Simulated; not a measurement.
# Ga32P29N3: results and run times by method

The system is a periodic cell of composition Ga32P29N3. A run at the HSE06 level (64 atoms, 1×1×1 k mesh) needed 28 s, on one NVIDIA GB300 GPU and 8 threads of an Arm Neoverse V2. Every run below took under a minute.

Cell: 64 atoms, space group P1, edges of 10.700 Å, angles of 90°, 19.14 Å³ per atom. Single point with forces, populations and analysis of states, run with an electronic-structure code. Settings: plane waves to 420 eV with PAW; a 1×1×1 k mesh; no spin polarisation. HSE06 took 28 s on one NVIDIA GB300 GPU and 8 threads of an Arm Neoverse V2. Result: gap 1.61 eV, largest force 0.061 eV/Å.

Starting cell: 64 atoms, space group P1, edges of 10.708 Å, angles of 90°, 19.18 Å³ per atom. Relaxation of the atoms and part of the cell, run with an electronic-structure code. Further output: populations. Settings: plane waves to 420 eV with PAW; a 1×1×1 shifted k mesh; no spin polarisation; symmetry off. PBEsol took 7.5 s on one NVIDIA GB300 GPU and 8 threads of an Arm Neoverse V2. Result: relaxed volume 19.14 Å³/atom, gap 1.35 eV.

The HSE06 run was launched with `dft run in.yaml --threads 8 --pin off --max-ram 118750MiB --runs-dir r --events-out ev --progress --plain --backend cuda --devices 0,`.

Times are wall-clock times, each measured once on a shared host, where other jobs can slow it. Other jobs may have used the GPU too. The program was a development build of December 2026, and later builds may differ in speed. Gaps are read on the k mesh, which can miss the band edges. The results hold for the settings shown, and need not be converged.
